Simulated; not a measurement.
# How long does CCSD(T) take for C5H6F2Ge?

C5H6F2Ge has 14 atoms, and is taken here as neutral and with spin multiplicity 1. A run at the CCSD(T)/def2-SVP level (160 basis functions) needed 2.1 min, on 4 threads of an Arm Neoverse N1. Every run below took under five minutes.

Neighbour distances: Ge–F 1.73 Å, Ge–C 1.94 to 2.44 Å, C–C 1.34 to 1.53 Å, C–H 1.09 to 1.10 Å. Single points, run with an electronic-structure code. Each run used 4 threads of an Arm Neoverse N1.

| Method | Basis | Energy (hartree) | Correlation energy (hartree) | Wall time | Notes |
| --- | --- | --- | --- | --- | --- |
| MP2 | def2-TZVPP (349 functions) | −2468.80084 | −1.54625 | 21 s | 16 frozen orbitals |
| CCSD(T) | def2-SVP (160 functions) | −2467.85337 | −1.33484 | 2.1 min | 16 frozen orbitals |

No cost ratio is given, since the runs differ in settings.

The CCSD(T)/def2-SVP run was launched with `dft run input.yaml --threads 4 --pin off --max-ram 7830MiB --events-out events.jsonl --progress --plain --runs-dir runs`.

Each time is the wall time of a single run on a shared host, where other jobs can slow it. The times of the program are those of a development build of December 2026. Unless noted, its times include a search for a lower state from other starts. Results belong to these settings; their convergence is not shown here.
